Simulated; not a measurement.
# The cost of calculations on C2H5AlFLi

C2H5AlFLi has 10 atoms, and is taken here as neutral and with spin multiplicity 1. A run at the r²SCAN-D4/def2-SVP level (94 basis functions) needed 1.6 s, on 2 threads of an Arm Neoverse V2. Every run below took under ten seconds.

Neighbour distances include: Al–F 1.65 Å, Al–C 2.04 Å, Li–Al 2.62 Å, C–C 1.34 Å. Single points, run with an electronic-structure code. Each one ran with 2 threads of an Arm Neoverse V2.

| Method | Basis | Energy (hartree) | Wall time | Notes |
| --- | --- | --- | --- | --- |
| r²SCAN-D4 | def2-SVP (94 functions) | −428.72713 | 1.6 s | no search from other starts |
| HF | STO-3G (34 functions) | −422.12307 | 0.12 s |  |

No ratio is drawn from the two times, since the runs differ in settings.

The r²SCAN-D4/def2-SVP run was launched with `dft run input.yaml --threads 2 --pin off --max-ram 4350MiB --events-out events.jsonl --progress --plain --runs-dir runs`.

Each time is the wall time of a single run on a host shared with other jobs, which makes it rough. The times of the program are those of a development build of December 2026. Unless noted, its times include a search for a lower state from other starts. The results hold for the settings shown, and need not be converged.
